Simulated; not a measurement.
# Timings for C3H8N2Si: r²SCAN, CCSD(T) and more

C3H8N2Si (SMILES C[Si](C)(N)C#N) has 14 atoms, and is taken here as neutral and with spin multiplicity 1. A run at the CCSD(T)/def2-SVP level (128 basis functions) finished in 9.3 s, on 2 threads of an Intel Xeon 6975P-C (Granite Rapids). Every run below took under ten seconds.

Neighbour distances include: Si–N 1.73 Å, Si–C 1.86 to 1.89 Å, C–N 1.17 Å, N–H 1.02 Å. Single points, run with an electronic-structure code. Hardware for each run: 2 threads of an Intel Xeon 6975P-C (Granite Rapids).

| Method | Basis | Energy (hartree) | Correlation energy (hartree) | Wall time | Notes |
| --- | --- | --- | --- | --- | --- |
| MP2 | def2-TZVPP (309 functions) | −517.29289 | −1.02637 | 6.6 s | 10 frozen orbitals |
| CCSD(T) | def2-SVP (128 functions) | −516.81120 | −0.91699 | 9.3 s | 10 frozen orbitals |

No ratio is drawn from the two times, since the runs differ in settings.

Another geometry was used too. Neighbour distances include: Si–N 1.72 Å, Si–C 1.88 to 1.91 Å, C–N 1.15 Å, N–H 1.01 Å. Single point, computed with an electronic-structure code. Settings: def2-SVP (128 functions); no search from other starts. r²SCAN-D4 took 1.4 s on 2 threads of an Intel Xeon 6975P-C (Granite Rapids). Result: energy −517.75364 hartree, HOMO–LUMO gap 5.82 eV.

The CCSD(T)/def2-SVP run was launched with `dft run input.yaml --threads 2 --pin off --max-ram 5220MiB --events-out events.jsonl --progress --plain --runs-dir runs`.

Times are wall-clock times, each measured once on a shared host, where other jobs can slow it. The times of the program are those of a development build of December 2026. Unless noted, its times include a search for a lower state from other starts. Results belong to these settings; their convergence is not shown here.
